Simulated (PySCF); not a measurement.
# C3H8B2 at 5 levels of theory: results, times and hardware

C3H8B2 (SMILES BC=C(B)C) has 13 atoms, and is taken here as neutral and with spin multiplicity 1. An NMR calculation at the PBE0/pcSseg-2 level (292 basis functions) needed 37 s in PySCF, on 1 thread of an Arm Neoverse V1. Every run below took under five minutes.

Neighbour distances: C–C 1.35 to 1.50 Å, B–C 1.53 to 1.56 Å, C–H 1.09 Å, B–H 1.17 Å. Single points with forces, run with PySCF 2.14.0. Hardware for each run: 1 thread of an Intel Xeon at 2.7 GHz.

| Method | Basis | Energy (hartree) | HOMO–LUMO gap (eV) | Dipole (D) | Wall time | Notes |
| --- | --- | --- | --- | --- | --- | --- |
| PBE | cc-pVDZ (110 functions) | −168.49819 | 3.83 | 2.28 | 59 s |  |
| TPSS | pcseg-1 (110 functions) | −168.77502 | 4.08 | 2.18 | 1.8 min |  |
| HF | def2-SVP (110 functions) | −167.45241 | 11.75 | 1.92 | 19 s |  |
| B3LYP | 6-31G* (91 functions) | −168.78085 | 5.52 | 2.10 | 74 s | Cartesian functions |
| PBE0 | def2-SVP (110 functions) | −168.41192 | 5.85 | 2.16 | 90 s |  |

On like hardware and at like settings, PBE0/def2-SVP took about 4.7 times as long as HF/def2-SVP. No ratio to HF/def2-SVP is drawn for B3LYP/6-31G*, since the runs differ in settings.

Another geometry was used too. Neighbour distances: C–C 1.37 to 1.48 Å, B–C 1.49 to 1.59 Å, C–H 1.09 to 1.10 Å, B–H 1.20 to 1.29 Å. NMR calculations, computed with PySCF 2.14.0 (with in-house routines). Settings: pcSseg-2 (292 functions); density fitting. Hardware for each run: 1 thread of an Arm Neoverse V1.

| Method | Mean C shielding (ppm) | Mean H shielding (ppm) | HOMO–LUMO gap (eV) | Wall time |
| --- | --- | --- | --- | --- |
| PBE | 39.8 | 27.06 | 3.55 | 51 s |
| PBE0 | 44.8 | 27.22 | 5.58 | 37 s |

No ratio is drawn from the two times, because of possibly different loads on the hosts.

The PBE0/def2-SVP run was launched with `OMP_NUM_THREADS=1 python calc.py`.

Times are wall-clock times, each measured once on a host shared with other jobs, which makes it rough. The results hold for the settings shown, and need not be converged.
